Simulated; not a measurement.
# Timings for W6Si8C11H: PBE, r²SCAN and more

The system is an interface cell of composition W6Si8C11H. A run at the r²SCAN level (26 atoms, 21×21×1 k mesh) took 3.8 min, on 4 threads of an AMD EPYC 7R43 (Zen 3). Every run below took under five minutes.

Cell: 26 atoms, edges of 3.081, 3.081 and 46.059 Å, angles of 90°, 90° and 120°. Single points with forces, run with an electronic-structure code. Settings: no spin polarisation. Hardware for each run: 4 threads of an AMD EPYC 7R43 (Zen 3).

| Method | Basis | k mesh | Gap (eV) | Largest force (eV/Å) | Wall time | Notes |
| --- | --- | --- | --- | --- | --- | --- |
| LDA | PAW, 420 eV | 21×21×1 | none | 0.727 | 97 s |  |
| PBE | PAW, 420 eV | 24×24×1 | none | 0.100 | 1.9 min |  |
| r²SCAN | PAW, 500 eV | 21×21×1 | none | 0.319 | 3.8 min | also fields on a grid |

No ratio to PBE is drawn for r²SCAN, since the runs differ in settings.

The r²SCAN run was launched with `dft run input.yaml --threads 4 --pin off --max-ram 14336MiB --backend cpu --events-out ev --progress --plain --runs-dir out`.

Each time is the wall time of a single run on a host shared with other jobs, which makes it rough. The program was a development build of December 2026, and later builds may differ in speed. Results belong to these settings; their convergence is not shown here.
